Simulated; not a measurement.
# The cost of calculations on C2H5AlMg

C2H5AlMg (SMILES C=[CH][Al+][MgH2-]) has 9 atoms, and is taken here as neutral and with spin multiplicity 1. A run at the r²SCAN-D4/def2-SVP level (89 basis functions) took 1.9 s, on 2 threads of an Arm Neoverse V1. Every run below took under ten seconds.

Neighbour distances include: Mg–Al 2.65 Å, Al–C 2.01 Å, C–C 1.34 Å, Mg–H 1.65 Å. Single points, run with an electronic-structure code. Each run used 2 threads of an Arm Neoverse V1.
- r²SCAN-D4 (def2-SVP, 89 functions; no search from other starts): 1.9 s; energy −521.29891 hartree
- HF (STO-3G, 33 functions): 0.14 s; energy −513.70080 hartree

No cost ratio is given, since the runs differ in settings.

The r²SCAN-D4/def2-SVP run was launched with `dft run input.yaml --threads 2 --pin off --max-ram 4350MiB --events-out events.jsonl --progress --plain --runs-dir runs`.

Each time is the wall time of a single run on a shared host, where other jobs can slow it. The program was a development build of December 2026, and later builds may differ in speed. Unless noted, its times include a search for a lower state from other starts. The results hold for the settings shown, and need not be converged.
